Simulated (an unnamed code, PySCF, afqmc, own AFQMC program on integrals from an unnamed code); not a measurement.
# The cost of calculations on SiH4

SiH4 has 5 atoms, and is taken here with a charge of −1 and with spin multiplicity 2. A run at the CCSD(T)/def2-QZVPPD level (208 basis functions) needed 13 s in the unnamed code, on one NVIDIA H100 GPU and 1 thread of an AMD EPYC 7R13 (Zen 3).

Neighbour distances: Si–H 1.50 Å. Single points, computed with the unnamed code. Settings: unrestricted.

| Method | Basis | Energy (hartree) | Correlation energy (hartree) | Wall time | Hardware | Notes |
| --- | --- | --- | --- | --- | --- | --- |
| PBE | aug-cc-pVDZ (63 functions) | −291.68594 | – | 6.0 s | 1 thread, Arm Neoverse V2 |  |
| revPBE | aug-cc-pVDZ (63 functions) | −291.78994 | – | 6.0 s | 1 thread, Arm Neoverse V2 |  |
| r²SCAN | aug-cc-pVDZ (63 functions) | −291.81331 | – | 12 s | 1 thread, Arm Neoverse V2 |  |
| HF | aug-cc-pVDZ (63 functions) | −291.20601 | – | 0.66 s | 1 thread, Arm Neoverse V2 |  |
| B3LYP | aug-cc-pVDZ (63 functions) | −291.87727 | – | 7.0 s | 1 thread, Arm Neoverse V2 |  |
| PBE0 | aug-cc-pVDZ (63 functions) | −291.71933 | – | 6.5 s | 1 thread, Arm Neoverse V2 |  |
| ωB97M-V | aug-cc-pVDZ (63 functions) | −291.79866 | – | 7.0 s | 1 thread, Arm Neoverse V2 |  |
| B2PLYP | aug-cc-pVDZ (63 functions) | −291.70946 | – | 1.9 s | 1 thread, Arm Neoverse V2 | 5 frozen orbitals |
| RPA@PBE | aug-cc-pVDZ (63 functions) | −291.47983 | −0.28873 | 9.5 s | 1 thread, Arm Neoverse V2 | 5 frozen orbitals |
| CCSD(T) | aug-cc-pVDZ (63 functions) | −291.37124 | −0.16523 | 4.0 s | 1 thread, Arm Neoverse V2 | 5 frozen orbitals |
| CCSD(T) | def2-QZVPPD (208 functions) | −291.41150 | −0.19713 | 13 s | 1 × NVIDIA H100 + 1 thread, AMD EPYC 7R13 (Zen 3) | 5 frozen orbitals |
| CCSDT(Q) | aug-cc-pVDZ (63 functions) | −291.37222 | −0.16621 | 58 s | 1 thread, Arm Neoverse V2 | 5 frozen orbitals |

No ratio to PBE/aug-cc-pVDZ is drawn for the higher levels, because of different hardware or settings or searches for a lower state. The highest filled level lies above zero in at least one run, where the extra charge is then held only by the finite basis. CCSDT(Q)/aug-cc-pVDZ lies 0.98 millihartree below CCSD(T)/aug-cc-pVDZ.

The geometry is the same as above. Single points, run with afqmc (an in-house AFQMC program). Settings: unrestricted; 9 correlated electrons; integrals made beforehand.

| Method | Basis | Energy (hartree) | Hardware | Notes |
| --- | --- | --- | --- | --- |
| AFQMC/HF | 6-31++G** (46 functions) | −291.32561 | 1 thread, Intel Xeon Platinum 8375C (Ice Lake) | phaseless, with the HF trial state; statistical error 1.35 millihartree |
| AFQMC/HF | aug-cc-pVDZ (63 functions) | −291.37224 | 1 × NVIDIA H100 + 2 threads, AMD EPYC 7R13 (Zen 3) | phaseless, with the HF trial state; statistical error 0.58 millihartree |

Another geometry was used too. Neighbour distances: Si–H 1.49 Å. Single points, computed with PySCF 2.14.0 (with in-house routines). Settings: unrestricted. Hardware for each run: 1 thread of an Arm Neoverse V2.

| Method | Basis | Energy (hartree) | Correlation energy (hartree) | Notes |
| --- | --- | --- | --- | --- |
| HF | jun-cc-pV(T+d)Z (104 functions) | −291.20138 | – | density fitting |
| M06-2X | ma-def2-TZVP (65 functions) | −291.81237 | – | density fitting |
| MP2 | jun-cc-pV(T+d)Z (104 functions) | −291.34930 | −0.14795 | 5 frozen orbitals |

No ratio to HF/jun-cc-pV(T+d)Z is drawn for M06-2X/ma-def2-TZVP or MP2/jun-cc-pV(T+d)Z, since the runs differ in settings. The highest filled level lies above zero in at least one run, where the extra charge is then held only by the finite basis.

The CCSD(T)/def2-QZVPPD run was launched with `dft run in.yaml --threads 1 --pin off --events-out ev --progress --plain --max-ram 24576MiB --backend cuda --devices 0, --max-vram 18GiB`.

Times are wall-clock times, each measured once on a host shared with other jobs, which makes it rough. Other jobs may have used the GPU too. The unnamed code was a development build of December 2026, and later builds may differ in speed. Unless noted, its times include a search for a lower state from other starts. Results belong to these settings; their convergence is not shown here.
